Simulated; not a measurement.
# C4H7FOSi2 at 3 levels of theory: results, times and hardware

C4H7FOSi2 (SMILES C#C[Si](F)(C=C)O[SiH3]) has 15 atoms, and is taken here as neutral and with spin multiplicity 1. A run at the CCSD(T)/def2-SVP level (155 basis functions) finished in 22 s, on 4 threads of an Intel Xeon Platinum 8488C (Sapphire Rapids). Every run below took under a minute.

Neighbour distances include: Si–F 1.63 Å, Si–O 1.64 to 1.67 Å, Si–C 1.83 to 1.85 Å, C–C 1.22 to 1.34 Å. Single points, run with an electronic-structure code. Each one ran with 4 threads of an Intel Xeon Platinum 8488C (Sapphire Rapids).

| Method | Basis | Energy (hartree) | Correlation energy (hartree) | Wall time | Notes |
| --- | --- | --- | --- | --- | --- |
| MP2 | def2-TZVPP (368 functions) | −909.32176 | −1.33467 | 11 s | 16 frozen orbitals |
| CCSD(T) | def2-SVP (155 functions) | −908.52960 | −1.15908 | 22 s | 16 frozen orbitals |

No ratio is drawn from the two times, since the runs differ in settings.

Another geometry was used too. Neighbour distances include: Si–F 1.62 Å, Si–O 1.61 to 1.62 Å, Si–C 1.85 to 1.88 Å, C–C 1.20 to 1.32 Å. Single point, computed with an electronic-structure code. Settings: def2-SVP (155 functions); no search from other starts. r²SCAN-D4 took 1.3 s on 4 threads of an Intel Xeon Platinum 8488C (Sapphire Rapids). Result: energy −910.08813 hartree.

The CCSD(T)/def2-SVP run was launched with `dft run input.yaml --threads 4 --pin off --max-ram 7830MiB --events-out events.jsonl --progress --plain --runs-dir runs`.

Times are wall-clock times, each measured once on a host shared with other jobs, which makes it rough. The program was a development build of December 2026, and later builds may differ in speed. Unless noted, its times include a search for a lower state from other starts. The results hold for the settings shown, and need not be converged.
